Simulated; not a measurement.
# The cost of calculations on K3F3

K3F3 has 6 atoms, and is taken here with a charge of −1 and with spin multiplicity 2. A run at the CCSD(T)/def2-SVPD level (150 basis functions) took 2.4 min, on 4 threads of an Intel Xeon Platinum 8259CL (Cascade Lake), building on an earlier run.

Neighbour distances: K–K 3.10 to 3.71 Å, K–F 2.45 to 2.56 Å. Single points, run with an electronic-structure code. Settings: unrestricted; no search from other starts. Each one ran with 4 threads of an Intel Xeon Platinum 8259CL (Cascade Lake).

| Method | Basis | Energy (hartree) | Correlation energy (hartree) | Wall time | Notes |
| --- | --- | --- | --- | --- | --- |
| PBE-D4 | def2-TZVPD (228 functions) | −2098.79693 | – | 8.5 s | started from an earlier run; also forces |
| B97M-V | def2-TZVPD (228 functions) | −2099.15644 | – | 30 s | started from an earlier run |
| r²SCAN-D4 | def2-TZVPD (228 functions) | −2099.49946 | – | 16 s | started from an earlier run |
| HF | STO-3G (54 functions) | −2073.24567 | – | 0.65 s |  |
| PBE0-D4 | def2-TZVPD (228 functions) | −2098.92783 | – | 19 s | started from an earlier run |
| B2PLYP | def2-TZVPD (228 functions) | −2099.13296 | – | 19 s | 18 frozen orbitals; started from an earlier run |
| MP2 | def2-TZVPD (228 functions) | −2097.49077 | −1.32382 | 8.0 s | 18 frozen orbitals; started from an earlier run |
| CCSD(T) | def2-SVPD (150 functions) | −2096.44601 | −0.84996 | 2.4 min | 18 frozen orbitals; started from an earlier run |

No ratio to PBE-D4/def2-TZVPD is drawn for the higher levels, since the runs differ in settings. The highest filled level lies above zero in at least one run, where the extra charge is then held only by the finite basis.

The CCSD(T)/def2-SVPD run was launched with `dft run in.yaml --threads 4 --pin off --events-out ev --progress --plain --max-ram 4787MiB`.

Each time is the wall time of a single run on a shared host, where other jobs can slow it. The program was a development build of December 2026, and later builds may differ in speed. The results hold for the settings shown, and need not be converged.
